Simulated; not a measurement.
# The cost of calculations on C12H6S3

C12H6S3 (SMILES c1cc2c(s1)c1ccsc1c1ccsc21) has 21 atoms, and is taken here as neutral and with spin multiplicity 3, which need not be its ground state. A run at the PBE0-D4/def2-SVP level (252 basis functions) needed 44 s, on 4 threads of an Arm Neoverse V1.

Neighbour distances: C–S 1.74 to 1.75 Å, C–C 1.37 to 1.44 Å, C–H 1.10 Å. Single points, computed with an electronic-structure code. Settings: def2-SVP (252 functions); unrestricted; no search from other starts. Each one ran with 4 threads of an Arm Neoverse V1.

| Method | Energy (hartree) | Dipole (D) | Wall time | Notes |
| --- | --- | --- | --- | --- |
| PBE-D4 | −1653.62848 | – | 41 s | started from an earlier run |
| B97 | −1654.33897 | 0.64 | 1.7 min | also forces |
| PBE0-D4 | −1653.74297 | – | 44 s |  |

No ratio to PBE-D4 is drawn for B97 or PBE0-D4, since the runs differ in settings.

The PBE0-D4 run was launched with `dft run in.yaml --threads 4 --pin off --events-out ev --progress --plain --max-ram 6963MiB`.

Each time is the wall time of a single run on a shared host, where other jobs can slow it. The times of the program are those of a development build of December 2026. Results belong to these settings; their convergence is not shown here.
